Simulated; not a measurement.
# What PBE and HSE06 cost for Al36CN34

The system is a supercell of composition Al36CN34 with a charge of −1 per cell. A run at the HSE06 level (71 atoms, 1×1×1 shifted k mesh) needed 85 s, on 8 threads of an Intel Xeon 6975P-C (Granite Rapids), building on an earlier run. Every run below took under five minutes.

Cell: 71 atoms, edges of 9.389, 9.389 and 10.035 Å, angles of 90°, 90° and 120°, 10.79 Å³ per atom. Single points with forces, run with an electronic-structure code. Settings: spin-polarised; total moment held. Each one ran with 8 threads of an Intel Xeon 6975P-C (Granite Rapids).

| Method | Basis | k mesh | Gap (eV) | Largest force (eV/Å) | Net moment (μB) | Wall time | Notes |
| --- | --- | --- | --- | --- | --- | --- | --- |
| PBE | PAW (an earlier set), 420 eV | 2×2×2 shifted | 0.62 | 0.172 | 1.00 | 26 s | started from an earlier run; also populations, field gradients and analysis of states |
| r²SCAN | PAW (an earlier set), 500 eV | 1×1×1 shifted | 1.46 | 0.222 | 1.00 | 14 s |  |
| HSE06 | PAW (an earlier set), 420 eV | 1×1×1 shifted | 1.70 | 0.272 | 1.00 | 85 s | started from an earlier run; also populations, field gradients and analysis of states |

No ratio to PBE is drawn for r²SCAN or HSE06, since the runs differ in settings.

The HSE06 run was launched with `dft run input.yaml --threads 8 --pin off --max-ram 19783MiB --backend cpu --events-out ev --progress --plain --runs-dir out`.

Each time is the wall time of a single run on a shared host, where other jobs can slow it. The times of the program are those of a development build of December 2026. With spin, its times can include a search for a lower state. Gaps lie between the cell's highest filled and lowest empty level on the k mesh. The 1×1×1 mesh is coarse, and a denser one would cost more. Results belong to these settings; their convergence is not shown here.
